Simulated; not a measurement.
# What PBE and CCSD(T) cost for C2H9GeN

C2H9GeN (SMILES NC[CH2][GeH3]) has 13 atoms, and is taken here as neutral and with spin multiplicity 1. A run at the CCSD(T)/def2-TZVPP level (267 basis functions) took 3.4 min, on 4 threads of an Arm Neoverse V2.

Neighbour distances include: Ge–C 1.96 Å, C–N 1.46 Å, C–C 1.52 Å, Ge–H 1.54 Å. Single points, computed with an electronic-structure code. Each one ran with 4 threads of an Arm Neoverse V2.

| Method | Basis | Energy (hartree) | Correlation energy (hartree) | HOMO–LUMO gap (eV) | Dipole (D) | Wall time | Notes |
| --- | --- | --- | --- | --- | --- | --- | --- |
| PBE-D4 | def2-TZVPP (267 functions) | −2212.92457 | – | 5.44 | 1.34 | 2.3 s | also forces |
| r²SCAN-D4 | def2-TZVPP (267 functions) | −2213.33050 | – | 6.32 | 1.35 | 4.4 s | also forces |
| B3LYP-D4 | def2-TZVPP (267 functions) | −2213.49218 | – | 7.19 | 1.34 | 4.1 s | also forces |
| PBE0-D4 | def2-TZVPP (267 functions) | −2213.00170 | – | 7.73 | – | 2.7 s |  |
| ωB97X-V | def2-TZVPP (267 functions) | −2213.19395 | – | 12.10 | – | 7.0 s |  |
| B2PLYP | def2-TZVPP (267 functions) | −2212.92696 | – | – | – | 4.8 s | 12 frozen orbitals |
| MP2 | def2-QZVPP (530 functions) | −2212.01787 | −1.13941 | – | – | 25 s | 12 frozen orbitals |
| CCSD(T) | def2-TZVPP (267 functions) | −2211.74242 | −0.91283 | – | – | 3.4 min | 12 frozen orbitals |

At the same numerical settings on the same kind of machine, r²SCAN-D4/def2-TZVPP took about 1.9 times as long as PBE-D4/def2-TZVPP, and B3LYP-D4/def2-TZVPP about 1.8 times. No ratio to PBE-D4/def2-TZVPP is drawn for the other higher levels, since the runs differ in settings.

The CCSD(T)/def2-TZVPP run was launched with `dft run in.yaml --threads 4 --pin off --events-out ev --progress --plain --max-ram 10444MiB`.

Each time is the wall time of a single run on a shared host, where other jobs can slow it. The times of the program are those of a development build of December 2026. Unless noted, its times include a search for a lower state from other starts. Results belong to these settings; their convergence is not shown here.
